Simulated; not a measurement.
# CH4F3Si: results and run times by method

CH4F3Si has 9 atoms, and is taken here as neutral and with spin multiplicity 2. A geometry optimisation at the PBE0-D4/6-31G* level (87 basis functions) finished in 13 s, on 2 threads of an Arm Neoverse V1.

Neighbour distances at the start: C–F 1.33 Å, Si–H 1.49 Å, C–H 1.10 Å. No bond of normal length joins SiH3 and CHF3, which come within 2.67 Å. Geometry optimisation, run with an electronic-structure code. Settings: 6-31G* (87 functions); unrestricted. PBE0-D4 took 13 s on 2 threads of an Arm Neoverse V1. Result: energy −628.99025 hartree, dipole 1.71 D.

Neighbour distances at the start: C–F 1.34 Å, Si–H 1.49 Å, C–H 1.11 Å. No bond of normal length joins SiH3 and CHF3, which come within 2.67 Å. Geometry optimisation, run with an electronic-structure code. Settings: def2-SVP (94 functions); unrestricted. r²SCAN took 16 s on 4 threads of an Arm Neoverse V1. Result: energy −628.93752 hartree, dipole 1.78 D.

The PBE0-D4/6-31G* run was launched with `dft run input.yaml --threads 2 --pin off --max-ram 3072MiB --backend cpu --events-out ev --progress --plain --runs-dir out`.

Each time is the wall time of a single run on a host shared with other jobs, which makes it rough. The times of the program are those of a development build of December 2026. Unless noted, its times include a search for a lower state from other starts. The results hold for the settings shown, and need not be converged.
